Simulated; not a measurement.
# Timings for C6H6B2: HF and r²SCAN

C6H6B2 (SMILES BC1=CBC=C1C#C) has 14 atoms, and is taken here as neutral and with spin multiplicity 1. A run at the r²SCAN-D4/def2-SVP level (142 basis functions) finished in 2.2 s, on 2 threads of an Intel Xeon 6975P-C (Granite Rapids).

Neighbour distances: C–C 1.20 to 1.52 Å, B–C 1.54 to 1.58 Å, C–H 1.05 to 1.08 Å, B–H 1.17 Å. Single points, run with an electronic-structure code. Each run used 2 threads of an Intel Xeon 6975P-C (Granite Rapids).
- r²SCAN-D4 (def2-SVP, 142 functions; no search from other starts): 2.2 s; energy −281.40677 hartree, HOMO–LUMO gap 1.64 eV
- HF (STO-3G, 46 functions): 0.24 s; energy −276.49912 hartree

No cost ratio is given, since the runs differ in settings.

The r²SCAN-D4/def2-SVP run was launched with `dft run input.yaml --threads 2 --pin off --max-ram 5220MiB --events-out events.jsonl --progress --plain --runs-dir runs`.

Times are wall-clock times, each measured once on a shared host, where other jobs can slow it. The program was a development build of December 2026, and later builds may differ in speed. Unless noted, its times include a search for a lower state from other starts. The results hold for the settings shown, and need not be converged.
